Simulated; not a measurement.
# How long does r²SCAN take for C2FLiS?

C2FLiS (SMILES FC1=[C]2[Li-][S+]12) has 5 atoms, and is taken here as neutral and with spin multiplicity 1. A run at the r²SCAN-D4/def2-SVP level (69 basis functions) needed 2.1 s, on 1 thread of an Arm Neoverse V1. Every run below took under ten seconds.

Neighbour distances include: C–S 1.80 to 2.11 Å, Li–S 2.38 Å, C–F 1.31 Å, C–C 1.28 Å. Single points, computed with an electronic-structure code. Hardware for each run: 1 thread of an Arm Neoverse V1.
- r²SCAN-D4 (def2-SVP, 69 functions; no search from other starts): 2.1 s; energy −581.29279 hartree
- HF (STO-3G, 29 functions): 0.16 s; energy −573.25504 hartree

No ratio is drawn from the two times, since the runs differ in settings.

The r²SCAN-D4/def2-SVP run was launched with `dft run input.yaml --threads 1 --pin off --max-ram 2610MiB --events-out events.jsonl --progress --plain --runs-dir runs`.

Each time is the wall time of a single run on a host shared with other jobs, which makes it rough. The program was a development build of December 2026, and later builds may differ in speed. Unless noted, its times include a search for a lower state from other starts. Results belong to these settings; their convergence is not shown here.
